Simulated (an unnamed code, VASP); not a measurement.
# What r²SCAN cost for Mg4Se3S

The system is a crystal of composition Mg4Se3S. A relaxation of cell and atoms at the r²SCAN+rVV10 level (8 atoms, 8×8×2 k mesh) needed 44 min in VASP, with 1 MPI rank on an Intel Xeon (Emerald Rapids).

Starting cell: 8 atoms, space group P4/mmm, edges of 3.348, 3.348 and 13.600 Å, angles of 90°, 19.06 Å³ per atom. Relaxation of cell and atoms, run with VASP 6.6.1. Settings: plane waves to 660 eV with PAW (Mg, S, Se); an 8×8×2 k mesh; no spin polarisation. r²SCAN+rVV10 took 44 min with 1 MPI rank on an Intel Xeon (Emerald Rapids). Result: relaxed volume 19.28 Å³/atom, no gap.

The time of r²SCAN+rVV10 includes a first relaxation with PBE, which took 5.5 min.

Starting cell: 8 atoms, space group P1, edges of 3.389, 3.361 and 13.467 Å, angles of 91.2°, 89.1° and 90.6°, 19.17 Å³ per atom. Relaxation of cell and atoms, computed with the unnamed code. Settings: plane waves to 420 eV with PAW; a 6×6×2 k mesh; no spin polarisation; PBEsol. Result: relaxed volume 19.60 Å³/atom, gap 2.43 eV.

Each step of the r²SCAN+rVV10 run was launched with `mpirun -np 1 vasp_std > vasp.out`.

Times are wall-clock times, each measured once on a shared host, where other jobs can slow it. Gaps are read on the k mesh, which can miss the band edges. The results hold for the settings shown, and need not be converged.
